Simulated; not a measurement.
# What HF and r²SCAN cost for C5H6BClO

C5H6BClO (SMILES COC1=CC=C(Cl)B1) has 14 atoms, and is taken here as neutral and with spin multiplicity 1. A run at the r²SCAN-D4/def2-SVP level (146 basis functions) needed 3.6 s, on 2 threads of an Arm Neoverse V2. Every run below took under ten seconds.

Neighbour distances include: C–Cl 1.73 Å, C–O 1.35 to 1.41 Å, C–C 1.35 to 1.47 Å, B–C 1.55 to 1.60 Å. Single points, computed with an electronic-structure code. Hardware for each run: 2 threads of an Arm Neoverse V2.

| Method | Basis | Energy (hartree) | HOMO–LUMO gap (eV) | Wall time | Notes |
| --- | --- | --- | --- | --- | --- |
| r²SCAN-D4 | def2-SVP (146 functions) | −753.77631 | 1.16 | 3.6 s | no search from other starts |
| HF | STO-3G (50 functions) | −743.24430 | – | 0.30 s |  |

No cost ratio is given, since the runs differ in settings.

The r²SCAN-D4/def2-SVP run was launched with `dft run input.yaml --threads 2 --pin off --max-ram 5220MiB --events-out events.jsonl --progress --plain --runs-dir runs`.

Each time is the wall time of a single run on a host shared with other jobs, which makes it rough. The program was a development build of December 2026, and later builds may differ in speed. Unless noted, its times include a search for a lower state from other starts. The results hold for the settings shown, and need not be converged.
